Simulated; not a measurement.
# The cost of calculations on AlSi2H3Cl2

AlSi2H3Cl2 has 8 atoms, and is taken here as neutral and with spin multiplicity 1. A run at the r²SCAN-D4/def2-SVP level (105 basis functions) finished in 2.0 s, on 2 threads of an Intel Xeon Platinum 8259CL (Cascade Lake).

Neighbour distances include: Si–Cl 2.49 Å, Al–Cl 2.07 to 2.24 Å, Si–Si 2.19 Å, Al–Si 2.87 Å. Single points, computed with an electronic-structure code. Each run used 2 threads of an Intel Xeon Platinum 8259CL (Cascade Lake).

| Method | Basis | Energy (hartree) | HOMO–LUMO gap (eV) | Wall time | Notes |
| --- | --- | --- | --- | --- | --- |
| r²SCAN-D4 | def2-SVP (105 functions) | −1742.89389 | 0.85 | 2.0 s | no search from other starts |
| HF | STO-3G (48 functions) | −1721.07063 | – | 0.48 s |  |

No ratio is drawn from the two times, since the runs differ in settings.

The r²SCAN-D4/def2-SVP run was launched with `dft run input.yaml --threads 2 --pin off --max-ram 4350MiB --events-out events.jsonl --progress --plain --runs-dir runs`.

Each time is the wall time of a single run on a host shared with other jobs, which makes it rough. The times of the program are those of a development build of December 2026. Unless noted, its times include a search for a lower state from other starts. Results belong to these settings; their convergence is not shown here.
